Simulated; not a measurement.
# Timings for Li2CoCl6: PBE and r²SCAN

The system is a crystal of composition Li2CoCl6. A run at the r²SCAN level (9 atoms, 6×6×6 k mesh) needed 5.7 min, on 1 thread of an Intel Xeon 6975P-C (Granite Rapids). Every run below took under ten minutes.

Cell: 9 atoms, space group P-3m1, edges of 6.688, 6.688 and 6.622 Å, angles of 90°, 90° and 120°, 28.51 Å³ per atom. Single points with forces, stress, bands on a path, DOS, Bader charges, populations and fields on a grid, run with an electronic-structure code. Settings: a 6×6×6 k mesh; spin-polarised. Each run used 1 thread of an Intel Xeon 6975P-C (Granite Rapids).

| Method | Basis | Gap (eV) | Pressure (GPa) | Largest force (eV/Å) | Net moment (μB) | Wall time | Notes |
| --- | --- | --- | --- | --- | --- | --- | --- |
| PBE | PAW, 420 eV | none | 0.0 | 0.004 | 0.99 | 2.5 min | started from an earlier run |
| r²SCAN | PAW, 500 eV | 0.42 | −0.2 | 0.080 | 1.00 | 5.7 min |  |

No ratio is drawn from the two times, since the runs differ in settings.

The r²SCAN run was launched with `dft run input.yaml --threads 1 --pin off --max-ram 2560MiB --backend cpu --events-out ev --progress --plain --runs-dir out`.

Each time is the wall time of a single run on a host shared with other jobs, which makes it rough. The program was a development build of December 2026, and later builds may differ in speed. With spin, its times can include a search for a lower state. Gaps are read on the k mesh, which can miss the band edges. Some runs may not have reached the lowest state. The results hold for the settings shown, and need not be converged.
